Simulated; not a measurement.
# Si47H50: results and run times by method

Si47H50 has 97 atoms, and is taken here as neutral and with spin multiplicity 3, which need not be its ground state. A run at the RPA@PBE/def2-SVP level (1096 basis functions) needed 31 s, on one NVIDIA H100 GPU and 11 threads of an AMD EPYC 7R13 (Zen 3). Every run below took under five minutes.

Neighbour distances: Si–Si 2.35 to 2.36 Å, Si–H 1.49 to 1.50 Å. Single points, computed with an electronic-structure code. Settings: def2-SVP (1096 functions); unrestricted; no search from other starts; density fitting. Each run used one NVIDIA H100 GPU and 11 threads of an AMD EPYC 7R13 (Zen 3).

| Method | Energy (hartree) | Correlation energy (hartree) | Wall time | Notes |
| --- | --- | --- | --- | --- |
| PBE-D4 | −13626.00738 | – | 23 s | started from an earlier run |
| PBE0-D4 | −13627.36241 | – | 71 s |  |
| RPA@PBE | −13612.82162 | −8.39342 | 31 s | 235 frozen orbitals |

No ratio to PBE-D4 is drawn for PBE0-D4 or RPA@PBE, since the runs differ in settings.

The RPA@PBE run was launched with `dft run in.yaml --threads 11 --pin off --events-out ev --progress --plain --max-ram 166912MiB --backend cuda --devices 0, --max-vram 75GiB`.

Times are wall-clock times, each measured once on a shared host, where other jobs can slow it. The program was a development build of December 2026, and later builds may differ in speed. The results hold for the settings shown, and need not be converged.
